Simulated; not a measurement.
# How long does HSE06 take for Sn32NO64?

The system is a supercell of composition Sn32NO64 with a charge of +1 per cell. A run at the HSE06 level (97 atoms, 1×1×1 k mesh) finished in 30 s, on one NVIDIA H100 GPU and 4 threads of an AMD EPYC 7R13 (Zen 3), building on an earlier run. Every run below took under a minute.

Cell: 97 atoms, edges of 11.626, 11.626 and 13.654 Å, angles of 54°, 54° and 71.9°, 12.45 Å³ per atom. Single points with forces, computed with an electronic-structure code. Settings: a 1×1×1 k mesh; no spin polarisation. Hardware for each run: one NVIDIA H100 GPU and 4 threads of an AMD EPYC 7R13 (Zen 3).

| Method | Basis | Gap (eV) | Largest force (eV/Å) | Wall time | Notes |
| --- | --- | --- | --- | --- | --- |
| PBE | PAW (an earlier set), 420 eV | 0.80 | 0.030 | 7.1 s | started from an earlier run |
| r²SCAN | PAW (an earlier set), 500 eV | 0.53 | 0.492 | 6.2 s |  |
| HSE06 | PAW (an earlier set), 420 eV | 0.91 | 1.749 | 30 s | started from an earlier run; also populations and analysis of states |

No ratio to PBE is drawn for r²SCAN or HSE06, since the runs differ in settings. The gap is 0.11 eV wider with HSE06 than with PBE. At one k point in this cell, the results of HSE06 may be off.

Each time is the wall time of a single run on a shared host, where other jobs can slow it. Other jobs may have used the GPU too. The times of the program are those of a development build of December 2026. Gaps lie between the cell's highest filled and lowest empty level on the k mesh. The results hold for the settings shown, and need not be converged.
